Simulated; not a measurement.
# C2H8FNSi: results and run times by method

C2H8FNSi (SMILES C[SiH2]NCF) has 13 atoms, and is taken here as neutral and with spin multiplicity 1. A run at the CCSD(T)/def2-TZVPP level (278 basis functions) took 4.9 min, on 4 threads of an Arm Neoverse V1.

Neighbour distances include: Si–N 1.74 Å, Si–C 1.86 Å, C–F 1.40 Å, C–N 1.40 Å. Single points, computed with an electronic-structure code. Each one ran with 4 threads of an Arm Neoverse V1.

| Method | Basis | Energy (hartree) | Correlation energy (hartree) | HOMO–LUMO gap (eV) | Dipole (D) | Wall time | Notes |
| --- | --- | --- | --- | --- | --- | --- | --- |
| PBE-D4 | def2-TZVPP (278 functions) | −524.83222 | – | 6.13 | 1.69 | 3.1 s | also forces |
| r²SCAN-D4 | def2-TZVPP (278 functions) | −525.10629 | – | 6.98 | 1.74 | 6.0 s | also forces |
| B3LYP-D4 | def2-TZVPP (278 functions) | −525.29847 | – | 7.85 | 1.76 | 6.0 s | also forces |
| PBE0-D4 | def2-TZVPP (278 functions) | −524.87954 | – | 8.34 | – | 3.6 s |  |
| ωB97X-V | def2-TZVPP (278 functions) | −525.13630 | – | 12.64 | – | 9.5 s |  |
| B2PLYP | def2-TZVPP (278 functions) | −524.95879 | – | – | – | 7.0 s | 9 frozen orbitals |
| MP2 | def2-QZVPP (538 functions) | −524.38540 | −1.00825 | – | – | 41 s | 9 frozen orbitals |
| CCSD(T) | def2-TZVPP (278 functions) | −524.37552 | −1.01853 | – | – | 4.9 min | 9 frozen orbitals |

With matching settings and hardware, r²SCAN-D4/def2-TZVPP took about 2.0 times as long as PBE-D4/def2-TZVPP, and B3LYP-D4/def2-TZVPP about 2.0 times. No ratio to PBE-D4/def2-TZVPP is drawn for the other higher levels, since the runs differ in settings.

The CCSD(T)/def2-TZVPP run was launched with `dft run in.yaml --threads 4 --pin off --events-out ev --progress --plain --max-ram 10444MiB`.

Times are wall-clock times, each measured once on a shared host, where other jobs can slow it. The program was a development build of December 2026, and later builds may differ in speed. Unless noted, its times include a search for a lower state from other starts. The results hold for the settings shown, and need not be converged.
